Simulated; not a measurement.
# The cost of calculations on GaSiNH8O3

GaSiNH8O3 (SMILES [NH3+][GaH-]([OH])[O][SiH2]O) has 14 atoms, and is taken here as neutral and with spin multiplicity 1. A run at the CCSD(T)/def2-SVP level (146 basis functions) finished in 78 s, on 2 threads of an Intel Xeon Platinum 8259CL (Cascade Lake). Every run below took under five minutes.

Neighbour distances include: Ga–O 1.82 to 1.84 Å, Ga–N 2.06 Å, Si–O 1.61 to 1.70 Å, Ga–H 1.56 Å. Single points, run with an electronic-structure code. Each one ran with 2 threads of an Intel Xeon Platinum 8259CL (Cascade Lake).
- MP2 (def2-TZVPP, 326 functions; 18 frozen orbitals): 24 s; energy −2497.53820 hartree, correlation energy −1.31447 hartree
- CCSD(T) (def2-SVP, 146 functions; 18 frozen orbitals): 78 s; energy −2496.63236 hartree, correlation energy −1.12482 hartree

No cost ratio is given, since the runs differ in settings.

Another geometry was used too. Neighbour distances include: Ga–O 1.75 to 1.77 Å, Ga–N 2.14 Å, Si–O 1.61 to 1.63 Å, Ga–H 1.51 Å. Single point, computed with an electronic-structure code. Settings: def2-SVP (146 functions); no search from other starts. r²SCAN-D4 took 3.6 s on 2 threads of an Intel Xeon Platinum 8259CL (Cascade Lake). Result: energy −2499.01592 hartree, HOMO–LUMO gap 6.67 eV.

The CCSD(T)/def2-SVP run was launched with `dft run input.yaml --threads 2 --pin off --max-ram 6090MiB --events-out events.jsonl --progress --plain --runs-dir runs`.

Each time is the wall time of a single run on a host shared with other jobs, which makes it rough. The program was a development build of December 2026, and later builds may differ in speed. Unless noted, its times include a search for a lower state from other starts. The results hold for the settings shown, and need not be converged.
